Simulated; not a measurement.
# The cost of calculations on C4H7FO2Si

C4H7FO2Si (SMILES C=CCC(=O)O[SiH2]F) has 15 atoms, and is taken here as neutral and with spin multiplicity 3, which need not be its ground state. A run at the CCSD(T)/def2-SVP level (151 basis functions) took 3.5 min, on 4 threads of an Arm Neoverse V1. Every run below took under five minutes.

Neighbour distances include: Si–F 1.62 Å, Si–O 1.71 Å, C–O 1.21 to 1.35 Å, C–C 1.45 to 1.51 Å. Single points, run with an electronic-structure code. Settings: unrestricted. Each run used 4 threads of an Arm Neoverse V1.

| Method | Basis | Energy (hartree) | Correlation energy (hartree) | Wall time | Notes |
| --- | --- | --- | --- | --- | --- |
| MP2 | def2-TZVPP (357 functions) | −695.29606 | −1.42770 | 20 s | 12 frozen orbitals |
| CCSD(T) | def2-SVP (151 functions) | −694.49800 | −1.22419 | 3.5 min | 12 frozen orbitals |

No cost ratio is given, since the runs differ in settings.

Another geometry was used too. Neighbour distances include: Si–F 1.62 Å, Si–O 1.71 Å, C–O 1.21 to 1.35 Å, C–C 1.33 to 1.51 Å. Single point, run with an electronic-structure code. Settings: def2-SVPD (229 functions); unrestricted. PBE0 took 10 s on 4 threads of an Arm Neoverse V1. Result: energy −695.42077 hartree.

The CCSD(T)/def2-SVP run was launched with `dft run input.yaml --threads 4 --pin off --max-ram 7830MiB --events-out events.jsonl --progress --plain --runs-dir runs`.

Each time is the wall time of a single run on a shared host, where other jobs can slow it. The times of the program are those of a development build of December 2026. Unless noted, its times include a search for a lower state from other starts. The results hold for the settings shown, and need not be converged.
